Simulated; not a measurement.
# How long does r²SCAN take for Ir5Ga?

The system is a crystal of composition Ir5Ga. A run at the r²SCAN level (6 atoms, 12×12×4 k mesh) finished in 15 s, on 1 thread of an AMD EPYC 9R45 (Zen 5).

Cell: 6 atoms, space group P4/mmm, edges of 2.763, 2.763 and 11.366 Å, angles of 90°, 14.46 Å³ per atom. Single points with forces and stress, run with an electronic-structure code. Settings: a 12×12×4 k mesh; no spin polarisation. Each run used 1 thread of an AMD EPYC 9R45 (Zen 5).

| Method | Basis | Gap (eV) | Pressure (GPa) | Largest force (eV/Å) | Wall time | Notes |
| --- | --- | --- | --- | --- | --- | --- |
| PBE | PAW, 420 eV | none | 0.0 | 0.005 | 47 s | also bands on a path, DOS, Bader charges, populations and fields on a grid |
| r²SCAN | PAW, 500 eV | none | −7.0 | 0.051 | 15 s |  |

No ratio is drawn from the two times, since the runs differ in settings.

The r²SCAN run was launched with `dft run input.yaml --threads 1 --pin off --max-ram 2560MiB --backend cpu --events-out ev --progress --plain --runs-dir out`.

Each time is the wall time of a single run on a host shared with other jobs, which makes it rough. The program was a development build of December 2026, and later builds may differ in speed. The results hold for the settings shown, and need not be converged.
